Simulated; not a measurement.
# The cost of calculations on Si8As

Si8As has 9 atoms, and is taken here with a charge of −1 and with spin multiplicity 1. A run at the MP2/def2-SVPD level (230 basis functions) took 13 s, on 4 threads of an Arm Neoverse V2, building on an earlier run. Every run below took under a minute.

Neighbour distances: Si–As 2.30 to 2.53 Å, Si–Si 2.23 to 2.50 Å. Single points, computed with an electronic-structure code. Settings: no search from other starts; started from an earlier run. Hardware for each run: 4 threads of an Arm Neoverse V2.

| Method | Basis | Energy (hartree) | Correlation energy (hartree) | HOMO–LUMO gap (eV) | Wall time | Notes |
| --- | --- | --- | --- | --- | --- | --- |
| PBE-D4 | def2-TZVPD (398 functions) | −4550.52653 | – | 1.47 | 18 s | also forces |
| revPBE-D4 | def2-TZVPD (398 functions) | −4551.39653 | – | 1.48 | 15 s |  |
| B97M-V | def2-TZVPD (398 functions) | −4550.98116 | – | 1.68 | 55 s |  |
| r²SCAN-D4 | def2-TZVPD (398 functions) | −4551.76174 | – | 1.64 | 34 s |  |
| PBE0-D4 | def2-TZVPD (398 functions) | −4550.76210 | – | 2.71 | 37 s |  |
| MP2 | def2-SVPD (230 functions) | −4545.62525 | −1.06976 | – | 13 s | 49 frozen orbitals |

No ratio to PBE-D4/def2-TZVPD is drawn for the higher levels, since the runs differ in settings.

The MP2/def2-SVPD run was launched with `dft run in.yaml --threads 4 --pin off --events-out ev --progress --plain --max-ram 4787MiB`.

Times are wall-clock times, each measured once on a host shared with other jobs, which makes it rough. The program was a development build of December 2026, and later builds may differ in speed. Results belong to these settings; their convergence is not shown here.
